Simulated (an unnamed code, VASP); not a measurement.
# How long does r²SCAN take for K3Ca?

The system is a crystal of composition K3Ca. A run at the r²SCAN level (4 atoms, 4×4×4 k mesh) finished in 8.9 min in VASP, with 1 MPI rank on an Intel Xeon Platinum 8259CL (Cascade Lake).

Cell: 4 atoms, space group Pm-3m, edges of 6.324 Å, angles of 90°, 63.23 Å³ per atom. Single points with forces and stress, run with the unnamed code. Settings: plane waves to 420 eV with PAW; a 4×4×4 k mesh; no spin polarisation.

| Method | Gap (eV) | Pressure (GPa) |
| --- | --- | --- |
| PBE | none | 0.0 |
| RPBE | none | 0.5 |

Another cell: 4 atoms, space group P4/mmm, edges of 6.134, 6.134 and 6.721 Å, angles of 90°, 63.23 Å³ per atom. Single point with forces and stress, run with VASP 6.6.1. Settings: plane waves to 520 eV with PAW (Ca_sv, K_sv); a 4×4×4 k mesh; no spin polarisation. r²SCAN took 8.9 min with 1 MPI rank on an Intel Xeon Platinum 8259CL (Cascade Lake). Result: no gap, pressure 0.1 GPa.

The time of r²SCAN includes a first step with PBE, which took 89 s. A busy host probably lengthened the run of r²SCAN.

Each step of the r²SCAN run was launched with `mpirun -np 1 vasp_std > vasp.out`.

Each time is the wall time of a single run on a shared host, where other jobs can slow it. The results hold for the settings shown, and need not be converged.
